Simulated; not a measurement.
# How long does CCSD(T) take for C3H10ClPSi2?

C3H10ClPSi2 (SMILES C[Si]1(Cl)CC[SiH2]P1) has 17 atoms, and is taken here as neutral and with spin multiplicity 1. A run at the CCSD(T)/def2-SVP level (164 basis functions) took 40 s, on 4 threads of an Arm Neoverse V1. Every run below took under a minute.

Neighbour distances include: Si–Cl 2.11 Å, Si–P 2.29 to 2.30 Å, Si–C 1.88 to 1.91 Å, C–C 1.54 Å. Single points, computed with an electronic-structure code. Each run used 4 threads of an Arm Neoverse V1.

| Method | Basis | Energy (hartree) | Correlation energy (hartree) | Wall time | Notes |
| --- | --- | --- | --- | --- | --- |
| MP2 | def2-TZVPP (401 functions) | −1498.82388 | −1.10856 | 16 s | 23 frozen orbitals |
| CCSD(T) | def2-SVP (164 functions) | −1498.09868 | −0.99339 | 40 s | 23 frozen orbitals |

No ratio is drawn from the two times, since the runs differ in settings.

Another geometry was used too. Neighbour distances include: Si–Cl 2.04 Å, Si–P 2.25 to 2.26 Å, Si–C 1.90 to 1.92 Å, C–C 1.53 Å. Single point, computed with an electronic-structure code. Settings: def2-SVP (164 functions); no search from other starts. r²SCAN-D4 took 3.3 s on 4 threads of an Arm Neoverse V1. Result: energy −1500.27998 hartree.

The CCSD(T)/def2-SVP run was launched with `dft run input.yaml --threads 4 --pin off --max-ram 7830MiB --events-out events.jsonl --progress --plain --runs-dir runs`.

Times are wall-clock times, each measured once on a host shared with other jobs, which makes it rough. The program was a development build of December 2026, and later builds may differ in speed. Unless noted, its times include a search for a lower state from other starts. Results belong to these settings; their convergence is not shown here.
